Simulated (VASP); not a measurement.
# PuO2 at 2 levels of theory: results, times and hardware

The system is a periodic cell of composition PuO2. A run at the HSE06 level (3 atoms, 2×2×2 k mesh) took 31 min in VASP, with 1 MPI rank on an Intel Xeon 6975P-C (Granite Rapids).

Cell: 3 atoms, edges of 3.816 Å, angles of 60°, 13.09 Å³ per atom. Single point with forces, stress and populations, computed with VASP 6.6.1. Settings: plane waves to 640 eV with PAW (O, Pu); a 2×2×2 k mesh; spin-polarised. HSE06 took 31 min with 1 MPI rank on an Intel Xeon 6975P-C (Granite Rapids). Result: gap 1.90 eV, pressure 0.0 GPa, largest force 0.184 eV/Å, net moment 4.00 μB.

The time of HSE06 includes a first step with PBE, which took 15 s.

Another cell: 6 atoms, edges of 3.869, 3.869 and 5.429 Å, angles of 90°, 13.54 Å³ per atom. Single point with forces, stress and populations, computed with VASP 6.6.1. Settings: plane waves to 600 eV with PAW (O, Pu); a 6×6×5 k mesh; spin-polarised; symmetry off. PBE+U (U = 5.51 eV on Pu) took 15 min with 4 MPI ranks on an Intel Xeon Platinum 8259CL (Cascade Lake). Result: no gap, pressure 4.2 GPa, largest force 0.007 eV/Å, net moment 8.00 μB.

Each step of the HSE06 run was launched with `mpirun -np 1 vasp_std > vasp.out`.

Times are wall-clock times, each measured once on a host shared with other jobs, which makes it rough. Gaps are read on the k mesh, which can miss the band edges. The 2×2×2 mesh is coarse, and a denser one would cost more. Some runs may not have reached the lowest state. Results belong to these settings; their convergence is not shown here.
